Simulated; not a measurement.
# Timings for CH3FOZn: HF and r²SCAN

CH3FOZn has 7 atoms, and is taken here as neutral and with spin multiplicity 1. A run at the r²SCAN-D4/def2-SVP level (88 basis functions) finished in 1.7 s, on 2 threads of an Arm Neoverse V2. Every run below took under ten seconds.

Neighbour distances include: Zn–O 2.30 Å, Zn–C 1.97 Å, C–F 1.42 Å, C–O 1.41 Å. Single points, computed with an electronic-structure code. Hardware for each run: 2 threads of an Arm Neoverse V2.

| Method | Basis | Energy (hartree) | Wall time | Notes |
| --- | --- | --- | --- | --- |
| r²SCAN-D4 | def2-SVP (88 functions) | −1993.77218 | 1.7 s | no search from other starts |
| HF | STO-3G (36 functions) | −1968.20189 | 0.60 s |  |

No cost ratio is given, since the runs differ in settings.

The r²SCAN-D4/def2-SVP run was launched with `dft run input.yaml --threads 2 --pin off --max-ram 4350MiB --events-out events.jsonl --progress --plain --runs-dir runs`.

Times are wall-clock times, each measured once on a host shared with other jobs, which makes it rough. The program was a development build of December 2026, and later builds may differ in speed. Unless noted, its times include a search for a lower state from other starts. The results hold for the settings shown, and need not be converged.
